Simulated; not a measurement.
# C2H8BSeZn at 3 levels of theory: results, times and hardware

C2H8BSeZn has 13 atoms, and is taken here with a charge of +1 and with spin multiplicity 1. A run at the CCSD(T)/def2-SVP level (145 basis functions) needed 2.2 min, on 2 threads of an Intel Xeon at 2.5 GHz (Skylake/Cascade Lake). Every run below took under five minutes.

Neighbour distances include: B–Se 2.16 Å, Zn–B 2.39 Å, B–C 1.56 Å, Se–H 1.48 Å. Single points, computed with an electronic-structure code. Each one ran with 2 threads of an Intel Xeon at 2.5 GHz (Skylake/Cascade Lake).
- MP2 (def2-TZVPP, 317 functions; 17 frozen orbitals): 48 s; energy −4284.09569 hartree, correlation energy −1.57833 hartree
- CCSD(T) (def2-SVP, 145 functions; 17 frozen orbitals): 2.2 min; energy −4282.91782 hartree, correlation energy −1.05203 hartree

No cost ratio is given, since the runs differ in settings.

Another geometry was used too. Neighbour distances include: B–Se 2.17 Å, Zn–B 2.21 Å, B–C 1.58 Å, Se–H 1.45 Å. Single point, run with an electronic-structure code. Settings: def2-SVP (145 functions); no search from other starts. r²SCAN-D4 took 6.3 s on 2 threads of an Intel Xeon at 2.5 GHz (Skylake/Cascade Lake). Result: energy −4285.85848 hartree.

The CCSD(T)/def2-SVP run was launched with `dft run input.yaml --threads 2 --pin off --max-ram 4350MiB --events-out events.jsonl --progress --plain --runs-dir runs`.

Each time is the wall time of a single run on a shared host, where other jobs can slow it. The times of the program are those of a development build of December 2026. Unless noted, its times include a search for a lower state from other starts. Results belong to these settings; their convergence is not shown here.
